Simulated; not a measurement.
# What PBE and r²SCAN cost for PdH

The system is a crystal of composition PdH. A relaxation of cell and atoms at the r²SCAN level (4 atoms, 18×18×10 k mesh) finished in 2.5 min, on 1 thread of an Arm Neoverse V2. Every run below took under five minutes.

Starting cell: 4 atoms, space group P6_3mc, edges of 2.989, 2.989 and 4.948 Å, angles of 90°, 90° and 120°, 9.57 Å³ per atom. Relaxations of cell and atoms, computed with an electronic-structure code. Settings: an 18×18×10 k mesh; no spin polarisation.

| Method | Basis | Relaxed volume (Å³/atom) | Gap (eV) | Wall time | Hardware |
| --- | --- | --- | --- | --- | --- |
| PBE | PAW, 420 eV | 9.54 | none | 1.9 min | 1 thread, Arm Neoverse V1 |
| r²SCAN | PAW, 500 eV | 9.34 | none | 2.5 min | 1 thread, Arm Neoverse V2 |

No ratio is drawn from the two times, since the runs differ in hardware and settings.

The r²SCAN run was launched with `dft run input.yaml --threads 1 --pin off --max-ram 2560MiB --backend cpu --events-out ev --progress --plain --runs-dir out`.

Each time is the wall time of a single run on a shared host, where other jobs can slow it. The program was a development build of December 2026, and later builds may differ in speed. The results hold for the settings shown, and need not be converged.
